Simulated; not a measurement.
Cs28Ca26F81: results and run times by method

The system is a supercell of composition Cs28Ca26F81. A run at the HSE06 level (135 atoms, 1×1×1 shifted k mesh) took 3.9 min, on one NVIDIA H100 GPU and 11 threads of an AMD EPYC 7R13 (Zen 3).

Cell: 135 atoms, edges of 13.483 Å, angles of 90°, 18.16 Å³ per atom. Single point with forces, populations and analysis of states, run with an electronic-structure code. Settings: plane waves to 420 eV with PAW; a 1×1×1 shifted k mesh; spin-polarised; symmetry off. HSE06 took 3.9 min on one NVIDIA H100 GPU and 11 threads of an AMD EPYC 7R13 (Zen 3). Result: gap 1.22 eV, largest force 0.433 eV/Å, net moment 1.00 μB.

Starting cell: 135 atoms, edges of 13.483 Å, angles of 90°, 18.16 Å³ per atom. Its atoms' positions may differ from those above. Relaxation of the atoms, run with an electronic-structure code. Further output: populations. Settings: plane waves to 420 eV with PAW; a 1×1×1 shifted k mesh; spin-polarised; symmetry off. PBEsol took 45 s on one NVIDIA H100 GPU and 11 threads of an AMD EPYC 7R13 (Zen 3). Result: gap 0.40 eV, net moment 1.00 μB.

The HSE06 run was launched with:
    dft run in.yaml --threads 11 --pin off --max-ram 112100MiB --runs-dir r --events-out ev --progress --plain --backend cuda --devices 0, --max-vram 75GiB

Each time is the wall time of a single run on a shared host, where other jobs can slow it. Other jobs may have used the GPU too. The times of the program are those of a development build of December 2026. With spin, its times can include a search for a lower state. Gaps lie between the cell's highest filled and lowest empty level on the k mesh. The results hold for the settings shown, and need not be converged.
